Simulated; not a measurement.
Timings for C4H10B: r²SCAN, CCSD(T) and more

C4H10B (SMILES C[B+]C(C)C) has 15 atoms, and is taken here with a charge of +1 and with spin multiplicity 1. A run at the CCSD(T)/def2-SVP level (120 basis functions) finished in 5.4 s, on 2 threads of an Intel Xeon 6975P-C (Granite Rapids).

Neighbour distances: C–C 1.55 Å, B–C 1.48 Å, C–H 1.10 to 1.12 Å. Single points, computed with an electronic-structure code. Each one ran with 2 threads of an Intel Xeon 6975P-C (Granite Rapids).

Method   Basis                       Energy (hartree)  Correlation energy (hartree)  Wall time  Notes
MP2      def2-TZVPP (295 functions)  −182.55455        −0.76929                      4.5 s      5 frozen orbitals
CCSD(T)  def2-SVP (120 functions)    −182.30782        −0.72161                      5.4 s      5 frozen orbitals

No cost ratio is given, since the runs differ in settings.

Another geometry was used too. Neighbour distances: C–C 1.56 Å, B–C 1.47 to 1.48 Å, C–H 1.09 to 1.11 Å. Single point, run with an electronic-structure code. Settings: def2-SVP (120 functions); no search from other starts. r²SCAN-D4 took 0.98 s on 2 threads of an Intel Xeon 6975P-C (Granite Rapids). Result: energy −182.74753 hartree.

The CCSD(T)/def2-SVP run was launched with:
    dft run input.yaml --threads 2 --pin off --max-ram 4350MiB --events-out events.jsonl --progress --plain --runs-dir runs

Each time is the wall time of a single run on a host shared with other jobs, which makes it rough. The program was a development build of December 2026, and later builds may differ in speed. Unless noted, its times include a search for a lower state from other starts. Results belong to these settings; their convergence is not shown here.
